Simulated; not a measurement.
# How long does CCSD(T) take for Si4NH13O?

Si4NH13O has 19 atoms, and is taken here as neutral and with spin multiplicity 1. A run at the CCSD(T)/def2-TZVPP level (412 basis functions) needed 19 s, on one NVIDIA H100 GPU and 4 threads of an AMD EPYC 7R13 (Zen 3). Every run below took under a minute.

Neighbour distances include: Si–Si 2.34 to 2.35 Å, Si–O 1.67 Å, Si–H 1.49 Å, O–H 0.96 Å. No bond of normal length joins Si4H10O and NH3, which come within 2.67 Å. The geometry need not be a minimum. Single points, run with an electronic-structure code.

| Method | Basis | Energy (hartree) | Correlation energy (hartree) | HOMO–LUMO gap (eV) | Wall time | Hardware | Notes |
| --- | --- | --- | --- | --- | --- | --- | --- |
| BLYP-D4 | def2-TZVPP (412 functions) | −1295.86614 | – | – | 2.1 s | 1 × NVIDIA H100 + 4 threads, AMD EPYC 7R13 (Zen 3) |  |
| PBE-D4 | def2-TZVPP (412 functions) | −1295.14835 | – | – | 2.1 s | 1 × NVIDIA H100 + 4 threads, AMD EPYC 7R13 (Zen 3) |  |
| B97M-V | def2-TZVPP (412 functions) | −1295.57665 | – | – | 3.2 s | 1 × NVIDIA H100 + 4 threads, AMD EPYC 7R13 (Zen 3) |  |
| r²SCAN-D4 | def2-TZVPP (412 functions) | −1295.72582 | – | – | 2.8 s | 1 × NVIDIA H100 + 4 threads, AMD EPYC 7R13 (Zen 3) |  |
| HF | STO-3G (59 functions) | −1277.56472 | – | – | 0.30 s | 4 threads, AMD EPYC 7R13 (Zen 3) |  |
| B3LYP-D4 | def2-TZVPP (412 functions) | −1296.02688 | – | – | 1.9 s | 1 × NVIDIA H100 + 4 threads, AMD EPYC 7R13 (Zen 3) |  |
| PBE0-D4 | def2-TZVPP (412 functions) | −1295.27449 | – | 6.64 | 2.0 s | 1 × NVIDIA H100 + 4 threads, AMD EPYC 7R13 (Zen 3) |  |
| ωB97M-V | def2-TZVPP (412 functions) | −1295.73355 | – | – | 3.0 s | 1 × NVIDIA H100 + 4 threads, AMD EPYC 7R13 (Zen 3) |  |
| B2PLYP | def2-TZVPP (412 functions) | −1295.30610 | – | – | 2.9 s | 1 × NVIDIA H100 + 4 threads, AMD EPYC 7R13 (Zen 3) | 22 frozen orbitals |
| MP2 | def2-QZVPP (784 functions) | −1293.85484 | −1.06865 | – | 5.5 s | 1 × NVIDIA H100 + 4 threads, AMD EPYC 7R13 (Zen 3) | 22 frozen orbitals |
| RPA@PBE | def2-TZVPP (412 functions) | −1294.43697 | −1.78821 | – | 3.3 s | 1 × NVIDIA H100 + 4 threads, AMD EPYC 7R13 (Zen 3) | 22 frozen orbitals |
| CCSD(T) | def2-TZVPP (412 functions) | −1293.87143 | −1.12725 | – | 19 s | 1 × NVIDIA H100 + 4 threads, AMD EPYC 7R13 (Zen 3) | 22 frozen orbitals |

No ratio to PBE-D4/def2-TZVPP is drawn for the higher levels, because of different settings or a GPU on a shared host.

The CCSD(T)/def2-TZVPP run was launched with `dft run in.yaml --threads 4 --pin off --events-out ev --progress --plain --max-ram 41984MiB --backend cuda --devices 0, --max-vram 37GiB`.

Times are wall-clock times, each measured once on a host shared with other jobs, which makes it rough. Other jobs may have used the GPU too. The times of the program are those of a development build of December 2026. Unless noted, its times include a search for a lower state from other starts. Results belong to these settings; their convergence is not shown here.
